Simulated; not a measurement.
# What PBEsol and HSE06 cost for Ge5Si19O48

The system is a periodic cell of composition Ge5Si19O48. A run at the HSE06 level (72 atoms, 1×1×1 shifted k mesh) needed 59 s, on one NVIDIA H100 GPU and 2 threads of an AMD EPYC 7R13 (Zen 3).

Cell: 72 atoms, space group P1, edges of 9.910, 9.923 and 10.958 Å, angles of 90°, 90° and 120°, 12.96 Å³ per atom. Single point with forces, populations and analysis of states, run with an electronic-structure code. Settings: plane waves to 420 eV with PAW; a 1×1×1 shifted k mesh; no spin polarisation; symmetry off. HSE06 took 59 s on one NVIDIA H100 GPU and 2 threads of an AMD EPYC 7R13 (Zen 3). Result: gap 7.39 eV, largest force 0.425 eV/Å.

Starting cell: 72 atoms, space group P1, edges of 9.917, 9.917 and 10.979 Å, angles of 90°, 90° and 120°, 12.99 Å³ per atom. Relaxation of the atoms and part of the cell, run with an electronic-structure code. Further output: populations. Settings: plane waves to 420 eV with PAW; a 1×1×1 shifted k mesh; no spin polarisation; symmetry off. PBEsol took 42 s on one NVIDIA H100 GPU and 2 threads of an AMD EPYC 7R13 (Zen 3). Result: relaxed volume 12.96 Å³/atom, gap 5.32 eV.

The HSE06 run was launched with `dft run in.yaml --threads 2 --pin off --max-ram 19000MiB --runs-dir r --events-out ev --progress --plain --backend cuda --devices 0, --max-vram 18GiB`.

Times are wall-clock times, each measured once on a shared host, where other jobs can slow it. Other jobs may have used the GPU too. The times of the program are those of a development build of December 2026. Gaps are read on the k mesh, which can miss the band edges. The 1×1×1 mesh is coarse, and a denser one would cost more. Results belong to these settings; their convergence is not shown here.
